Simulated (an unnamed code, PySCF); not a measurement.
# The cost of calculations on C3H6N2O2Si

C3H6N2O2Si (SMILES N[SiH2]Oc1cnco1) has 14 atoms, and is taken here as neutral and with spin multiplicity 1. A run at the CCSD(T)/def2-SVP level (146 basis functions) took 34 s in the unnamed code, on 4 threads of an Arm Neoverse V2.

Neighbour distances include: Si–O 1.71 Å, Si–N 1.71 Å, C–O 1.32 to 1.36 Å, C–N 1.29 to 1.38 Å. Single points, computed with the unnamed code. Hardware for each run: 4 threads of an Arm Neoverse V2.
- MP2 (def2-TZVPP, 343 functions; 12 frozen orbitals): 8.7 s; energy −666.32870 hartree, correlation energy −1.46212 hartree
- CCSD(T) (def2-SVP, 146 functions; 12 frozen orbitals): 34 s; energy −665.57293 hartree, correlation energy −1.25997 hartree

No cost ratio is given, since the runs differ in settings.

Another geometry was used too. Neighbour distances include: Si–O 1.65 Å, Si–N 1.71 Å, C–O 1.31 to 1.36 Å, C–N 1.29 to 1.37 Å. NMR calculation with field gradients, run with PySCF 2.14.0 (with in-house routines). Settings: pcSseg-1 (173 functions); density fitting; PBE0. Result: mean C shielding 48.7 ppm, mean H shielding 27.51 ppm, HOMO–LUMO gap 6.73 eV.

Another geometry was used too. Neighbour distances include: Si–O 1.64 Å, Si–N 1.72 Å, C–O 1.32 to 1.35 Å, C–N 1.29 to 1.37 Å. Single point, computed with the unnamed code. Settings: def2-SVP (146 functions); no search from other starts. r²SCAN-D4 took 1.9 s on 4 threads of an Arm Neoverse V2. Result: energy −666.80827 hartree.

The CCSD(T)/def2-SVP run was launched with `dft run input.yaml --threads 4 --pin off --max-ram 7830MiB --events-out events.jsonl --progress --plain --runs-dir runs`.

Each time is the wall time of a single run on a shared host, where other jobs can slow it. The times of the unnamed code are those of a development build of December 2026. Unless noted, its times include a search for a lower state from other starts. Results belong to these settings; their convergence is not shown here.
